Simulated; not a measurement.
C2H3Cl2: results and run times by method

C2H3Cl2 (SMILES C[C+](Cl)Cl) has 7 atoms, and is taken here with a charge of +1 and with spin multiplicity 1. A run at the CCSD(T)/def2-TZVPP level (188 basis functions) took 54 s, on 2 threads of an Arm Neoverse V2. Every run below took under a minute.

Neighbour distances: C–Cl 1.64 Å, C–C 1.46 Å, C–H 1.09 to 1.11 Å. Single points, computed with an electronic-structure code. Settings: def2-TZVPP (188 functions). Each one ran with 2 threads of an Arm Neoverse V2.

Method     Energy (hartree)  Correlation energy (hartree)  HOMO–LUMO gap (eV)  Wall time  Notes
PBE-D4     −997.67670        –                             –                   2.1 s
r²SCAN-D4  −998.03918        –                             –                   4.7 s
B3LYP-D4   −998.18158        –                             –                   2.8 s
PBE0-D4    −997.75097        –                             5.90                3.1 s
ωB97M-V    −998.05923        –                             –                   8.0 s
CCSD(T)    −996.99049        −0.77339                      –                   54 s       12 frozen orbitals

At the same numerical settings on the same kind of machine, r²SCAN-D4 took about 2.3 times as long as PBE-D4, ωB97M-V about 3.9 times and CCSD(T) about 26 times.

The CCSD(T) run was launched with:
    dft run in.yaml --threads 2 --pin off --events-out ev --progress --plain --max-ram 4352MiB

Each time is the wall time of a single run on a host shared with other jobs, which makes it rough. The times of the program are those of a development build of December 2026. Unless noted, its times include a search for a lower state from other starts. The results hold for the settings shown, and need not be converged.
